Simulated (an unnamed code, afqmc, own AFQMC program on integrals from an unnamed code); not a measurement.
# Si2H3 at 13 levels of theory: results, times and hardware

Si2H3 has 5 atoms, and is taken here with a charge of +1 and with spin multiplicity 3, which need not be its ground state. A run at the CCSD(T)/def2-QZVPPD level (251 basis functions) took 29 s in the unnamed code, on one NVIDIA H100 GPU and 1 thread of an AMD EPYC 7R13 (Zen 3).

Neighbour distances: Si–Si 2.28 Å, Si–H 1.49 to 1.53 Å. Single points, computed with the unnamed code.

| Method | Basis | Energy (hartree) | Correlation energy (hartree) | Wall time | Hardware | Notes |
| --- | --- | --- | --- | --- | --- | --- |
| BLYP | cc-pVDZ (51 functions) | −580.35827 | – | 2.2 s | 1 thread, Arm Neoverse V1 | unrestricted |
| PBE | cc-pVDZ (51 functions) | −580.06192 | – | 2.6 s | 1 thread, Arm Neoverse V1 | unrestricted |
| r²SCAN | cc-pVDZ (51 functions) | −580.30816 | – | 2.3 s | 1 thread, AMD EPYC 7R13 (Zen 3) | unrestricted |
| HF | cc-pVDZ (51 functions) | −579.23547 | – | 0.54 s | 1 thread, Arm Neoverse V1 | unrestricted |
| B3LYP | cc-pVDZ (51 functions) | −580.40305 | – | 2.1 s | 1 thread, Arm Neoverse V1 | unrestricted |
| HSE06 | cc-pVDZ (51 functions) | −580.10498 | – | 2.4 s | 1 thread, Arm Neoverse V1 | unrestricted |
| ωB97M-V | cc-pVDZ (51 functions) | −580.30735 | – | 6.0 s | 1 thread, AMD EPYC 7R13 (Zen 3) | unrestricted |
| B2PLYP | cc-pVDZ (51 functions) | −580.10509 | – | 2.1 s | 1 thread, Arm Neoverse V1 | 10 frozen orbitals; unrestricted |
| RPA@PBE | cc-pVDZ (51 functions) | −579.53944 | −0.32908 | 3.2 s | 1 thread, Arm Neoverse V1 | 10 frozen orbitals; unrestricted |
| CCSD(T) | cc-pVDZ (51 functions) | −579.42472 | −0.18925 | 6.5 s | 1 thread, Arm Neoverse V1 | 10 frozen orbitals; unrestricted; also forces |
| CCSD(T) | def2-QZVPPD (251 functions) | −579.50774 | −0.23649 | 29 s | 1 × NVIDIA H100 + 1 thread, AMD EPYC 7R13 (Zen 3) | 10 frozen orbitals; unrestricted |
| CCSDT | STO-3G (21 functions) | −572.74112 | −0.09779 | 1.7 s | 1 thread, Arm Neoverse V1 | 10 frozen orbitals; restricted open-shell; also forces |
| CCSDT(Q) | cc-pVDZ (51 functions) | −579.42670 | −0.19123 | 31 s | 1 thread, Arm Neoverse V1 | 10 frozen orbitals; unrestricted |

No ratio to PBE/cc-pVDZ is drawn for the higher levels, because of different hardware or settings or searches for a lower state. CCSDT(Q)/cc-pVDZ lies 1.98 millihartree below CCSD(T)/cc-pVDZ. The T1 diagnostic reaches 0.050, so coupled cluster is less dependable here than usual.

The geometry is the same as above. Single point, computed with afqmc (an in-house AFQMC program). Settings: aug-cc-pVDZ (81 functions); unrestricted; 10 correlated electrons; integrals made beforehand. AFQMC/HF (phaseless, with the HF trial state; statistical error 0.89 millihartree) result: energy −579.43554 hartree.

The CCSD(T)/def2-QZVPPD run was launched with `dft run in.yaml --threads 1 --pin off --events-out ev --progress --plain --max-ram 16896MiB --backend cuda --devices 0, --max-vram 18GiB`.

Each time is the wall time of a single run on a shared host, where other jobs can slow it. Other jobs may have used the GPU too. The times of the unnamed code are those of a development build of December 2026. Unless noted, its times include a search for a lower state from other starts. Results belong to these settings; their convergence is not shown here.
